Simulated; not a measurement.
# The cost of calculations on Ti3Cu

The system is a crystal of composition Ti3Cu. A run at the r²SCAN level (4 atoms, 8×8×10 k mesh) finished in 7.3 s, on 4 threads of an Arm Neoverse V1. Every run below took under a minute.

Cell: 4 atoms, space group P4/mmm, edges of 4.158, 4.158 and 3.594 Å, angles of 90°, 15.53 Å³ per atom. Single points with forces and stress, run with an electronic-structure code. Settings: no spin polarisation.
- PBE (plane waves to 420 eV with PAW; 4×4×6 mesh): 5.9 s on 1 thread of an Intel Xeon at 2.5 GHz (Skylake/Cascade Lake); no gap, pressure 1.3 GPa
- PBEsol (plane waves to 260 eV with PAW with unfrozen cores; 8×8×9 mesh; also bands on a path and field gradients): 50 s on 1 thread of an Arm Neoverse V1; no gap, pressure −3.9 GPa
- r²SCAN (plane waves to 500 eV with PAW; 8×8×10 mesh): 7.3 s on 4 threads of an Arm Neoverse V1; no gap, pressure −0.4 GPa

No ratio to PBE is drawn for r²SCAN, since the runs differ in hardware and settings.

The r²SCAN run was launched with `dft run input.yaml --threads 4 --pin off --max-ram 9216MiB --backend cpu --events-out ev --progress --plain --runs-dir out`.

Times are wall-clock times, each measured once on a shared host, where other jobs can slow it. The program was a development build of December 2026, and later builds may differ in speed. Results belong to these settings; their convergence is not shown here.
